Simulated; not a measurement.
# What LDA and CCSD(T) cost for CH5BSeSi

CH5BSeSi (SMILES C[SiH]1B[Se]1) has 9 atoms, and is taken here as neutral and with spin multiplicity 1. A run at the CCSD(T)/def2-TZVPP level (222 basis functions) finished in 91 s, on 4 threads of an Arm Neoverse V1. Every run below took under five minutes.

Neighbour distances include: Si–Se 2.31 Å, B–Se 1.91 Å, Si–C 1.86 Å, B–Si 1.94 Å. Single points, run with an electronic-structure code. Hardware for each run: 4 threads of an Arm Neoverse V1.

| Method | Basis | Energy (hartree) | Correlation energy (hartree) | HOMO–LUMO gap (eV) | Dipole (D) | Wall time | Notes |
| --- | --- | --- | --- | --- | --- | --- | --- |
| LDA | def2-TZVPP (222 functions) | −2751.80518 | – | 3.18 | – | 1.1 s |  |
| BLYP-D4 | def2-TZVPP (222 functions) | −2757.06847 | – | 3.31 | – | 2.0 s |  |
| B97M-V | def2-TZVPP (222 functions) | −2756.56592 | – | 3.74 | – | 8.5 s |  |
| r²SCAN-D4 | def2-TZVPP (222 functions) | −2756.98512 | – | 3.69 | 1.71 | 4.2 s | also forces |
| HF | def2-SVP (103 functions) | −2776.31835 | – | – | 2.10 | 0.80 s | scalar-relativistic; also forces |
| HSE06-D4 | def2-TZVPP (222 functions) | −2756.56913 | – | 4.43 | – | 3.1 s |  |
| PBE0-D4 | def2-TZVPP (222 functions) | −2756.57758 | – | 5.20 | – | 2.7 s |  |
| r²SCAN0-D4 | def2-TZVPP (222 functions) | −2756.96997 | – | 5.44 | – | 4.6 s |  |
| B2PLYP | def2-TZVPP (222 functions) | −2756.49446 | – | – | – | 4.8 s | 16 frozen orbitals |
| MP2 | def2-QZVPP (423 functions) | −2755.34134 | −0.99573 | – | – | 19 s | 16 frozen orbitals |
| RPA@PBE | def2-TZVPP (222 functions) | −2755.34375 | −1.10843 | – | – | 4.0 s | 16 frozen orbitals |
| CCSD(T) | def2-TZVPP (222 functions) | −2755.01997 | −0.73293 | – | – | 91 s | 16 frozen orbitals |

With matching settings and hardware, B2PLYP/def2-TZVPP took about 4.4 times as long as LDA/def2-TZVPP, RPA@PBE/def2-TZVPP about 3.6 times and CCSD(T)/def2-TZVPP about 83 times. No ratio to LDA/def2-TZVPP is drawn for r²SCAN-D4/def2-TZVPP or MP2/def2-QZVPP, since the runs differ in settings.

The CCSD(T)/def2-TZVPP run was launched with `dft run in.yaml --threads 4 --pin off --events-out ev --progress --plain --max-ram 10444MiB`.

Times are wall-clock times, each measured once on a shared host, where other jobs can slow it. The times of the program are those of a development build of December 2026. Unless noted, its times include a search for a lower state from other starts. Results belong to these settings; their convergence is not shown here.
